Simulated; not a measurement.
# Timings for Zn10SeS9: PBEsol and HSE06

The system is an interface cell of composition Zn10SeS9. A run at the HSE06 level (20 atoms, 4×4×1 k mesh) needed 2.0 min, on 7 threads of an Arm Neoverse V2. Every run below took under five minutes.

Cell: 20 atoms, edges of 3.983, 3.983 and 25.337 Å, angles of 90°. Single point with forces, populations and analysis of states, run with an electronic-structure code. Settings: plane waves to 420 eV with PAW; a 4×4×1 k mesh; no spin polarisation. HSE06 took 2.0 min on 7 threads of an Arm Neoverse V2. Result: gap 2.97 eV, largest force 0.018 eV/Å.

Another structure of this composition, at the start: 20 atoms, edges of 3.983, 3.983 and 25.985 Å, angles of 90°. Relaxation of the atoms and part of the cell, run with an electronic-structure code. Further output: populations. Settings: plane waves to 420 eV with PAW; a 6×6×1 k mesh; no spin polarisation. PBEsol took 40 s on 7 threads of an Arm Neoverse V2. Result: gap 1.64 eV.

The HSE06 run was launched with `dft run in.yaml --threads 7 --pin off --max-ram 26600MiB --runs-dir r --events-out ev --progress --plain`.

Each time is the wall time of a single run on a shared host, where other jobs can slow it. The program was a development build of December 2026, and later builds may differ in speed. Gaps lie between the cell's highest filled and lowest empty level on the k mesh. Results belong to these settings; their convergence is not shown here.
